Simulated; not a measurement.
# What PBE and CCSD(T) cost for NaSiH2F

NaSiH2F (SMILES F[SiH2][Na]) has 5 atoms, and is taken here as neutral and with spin multiplicity 1. A run at the CCSD(T)/def2-TZVPP level (133 basis functions) needed 14 s, on 2 threads of an Arm Neoverse V2. Every run below took under a minute.

Neighbour distances: Na–Si 2.78 Å, Si–F 1.64 Å, Si–H 1.51 Å. Single points, run with an electronic-structure code. Settings: def2-TZVPP (133 functions). Hardware for each run: 2 threads of an Arm Neoverse V2.
- PBE-D4: 1.4 s; energy −552.56488 hartree
- r²SCAN-D4: 2.7 s; energy −552.82554 hartree
- B3LYP-D4: 1.9 s; energy −552.97038 hartree
- PBE0-D4: 1.5 s; energy −552.60640 hartree, HOMO–LUMO gap 3.55 eV
- ωB97M-V: 6.0 s; energy −552.86027 hartree
- CCSD(T) (7 frozen orbitals): 14 s; energy −552.07618 hartree, correlation energy −0.59088 hartree

On like hardware and at like settings, r²SCAN-D4 took about 1.9 times as long as PBE-D4, ωB97M-V about 4.3 times and CCSD(T) about 9.7 times.

The CCSD(T) run was launched with `dft run in.yaml --threads 2 --pin off --events-out ev --progress --plain --max-ram 4352MiB`.

Times are wall-clock times, each measured once on a host shared with other jobs, which makes it rough. The program was a development build of December 2026, and later builds may differ in speed. Unless noted, its times include a search for a lower state from other starts. Results belong to these settings; their convergence is not shown here.
